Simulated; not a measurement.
# Timings for C2H8GeOS: PBE, CCSD(T) and more

C2H8GeOS (SMILES C[O][GeH]([CH3])[SH]) has 13 atoms, and is taken here as neutral and with spin multiplicity 1. A run at the CCSD(T)/def2-TZVPP level (295 basis functions) finished in 6.5 s, on one NVIDIA H100 GPU and 2 threads of an AMD EPYC 7R13 (Zen 3). Every run below took under ten seconds.

Neighbour distances include: Ge–S 2.23 Å, Ge–O 1.78 Å, Ge–C 1.94 Å, C–O 1.41 Å. Single points, run with an electronic-structure code. Hardware for each run: one NVIDIA H100 GPU and 2 threads of an AMD EPYC 7R13 (Zen 3).

| Method | Basis | Energy (hartree) | Correlation energy (hartree) | HOMO–LUMO gap (eV) | Dipole (D) | Wall time | Notes |
| --- | --- | --- | --- | --- | --- | --- | --- |
| PBE-D4 | def2-TZVPP (295 functions) | −2630.89456 | – | 5.62 | 1.08 | 3.6 s | also forces |
| r²SCAN-D4 | def2-TZVPP (295 functions) | −2631.44997 | – | 6.22 | 1.10 | 3.2 s | also forces |
| PBE0-D4 | def2-TZVPP (295 functions) | −2630.99734 | – | 7.85 | – | 3.0 s |  |
| ωB97M-V | def2-TZVPP (295 functions) | −2631.35525 | – | 11.85 | 1.10 | 7.0 s | also forces |
| ωB97X-V | def2-TZVPP (295 functions) | −2631.27399 | – | 12.31 | – | 6.0 s |  |
| B2PLYP | def2-TZVPP (295 functions) | −2630.94767 | – | – | – | 4.1 s | 17 frozen orbitals |
| MP2 | def2-QZVPP (570 functions) | −2629.69184 | −1.35002 | – | – | 4.9 s | 17 frozen orbitals |
| CCSD(T) | def2-TZVPP (295 functions) | −2629.39976 | −1.11853 | – | – | 6.5 s | 17 frozen orbitals |

No ratio to PBE-D4/def2-TZVPP is drawn for the higher levels, because of different settings or a GPU on a shared host.

The CCSD(T)/def2-TZVPP run was launched with `dft run in.yaml --threads 2 --pin off --events-out ev --progress --plain --max-ram 22528MiB --backend cuda --devices 0, --max-vram 18GiB`.

Each time is the wall time of a single run on a host shared with other jobs, which makes it rough. Other jobs may have used the GPU too. The times of the program are those of a development build of December 2026. Unless noted, its times include a search for a lower state from other starts. Results belong to these settings; their convergence is not shown here.
